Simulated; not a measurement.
# C2H6ClGeN at 8 levels of theory: results, times and hardware

C2H6ClGeN (SMILES C=[CH][GeH]([NH2])[Cl]) has 11 atoms, and is taken here as neutral and with spin multiplicity 1. A run at the CCSD(T)/def2-TZVPP level (267 basis functions) took 4.8 min, on 4 threads of an Arm Neoverse V1.

Neighbour distances include: Ge–Cl 2.18 Å, Ge–N 1.82 Å, Ge–C 1.93 Å, C–C 1.33 Å. Single points, run with an electronic-structure code. Hardware for each run: 4 threads of an Arm Neoverse V1.

| Method | Basis | Energy (hartree) | Correlation energy (hartree) | HOMO–LUMO gap (eV) | Dipole (D) | Wall time | Notes |
| --- | --- | --- | --- | --- | --- | --- | --- |
| PBE-D4 | def2-TZVPP (267 functions) | −2671.21444 | – | 4.68 | 1.71 | 3.0 s | also forces |
| r²SCAN-D4 | def2-TZVPP (267 functions) | −2671.77107 | – | 5.21 | 1.73 | 6.0 s | also forces |
| B3LYP-D4 | def2-TZVPP (267 functions) | −2671.96897 | – | 6.61 | 1.68 | 6.5 s | also forces |
| PBE0-D4 | def2-TZVPP (267 functions) | −2671.31984 | – | 7.10 | – | 4.2 s |  |
| ωB97X-V | def2-TZVPP (267 functions) | −2671.58954 | – | 11.75 | – | 10 s |  |
| B2PLYP | def2-TZVPP (267 functions) | −2671.27395 | – | – | – | 7.0 s | 17 frozen orbitals |
| MP2 | def2-QZVPP (510 functions) | −2670.02157 | −1.30073 | – | – | 32 s | 17 frozen orbitals |
| CCSD(T) | def2-TZVPP (267 functions) | −2669.72646 | −1.06621 | – | – | 4.8 min | 17 frozen orbitals |

On like hardware and at like settings, r²SCAN-D4/def2-TZVPP took about 2.0 times as long as PBE-D4/def2-TZVPP, and B3LYP-D4/def2-TZVPP about 2.2 times. No ratio to PBE-D4/def2-TZVPP is drawn for the other higher levels, since the runs differ in settings.

The CCSD(T)/def2-TZVPP run was launched with `dft run in.yaml --threads 4 --pin off --events-out ev --progress --plain --max-ram 10444MiB`.

Times are wall-clock times, each measured once on a host shared with other jobs, which makes it rough. The times of the program are those of a development build of December 2026. Unless noted, its times include a search for a lower state from other starts. Results belong to these settings; their convergence is not shown here.
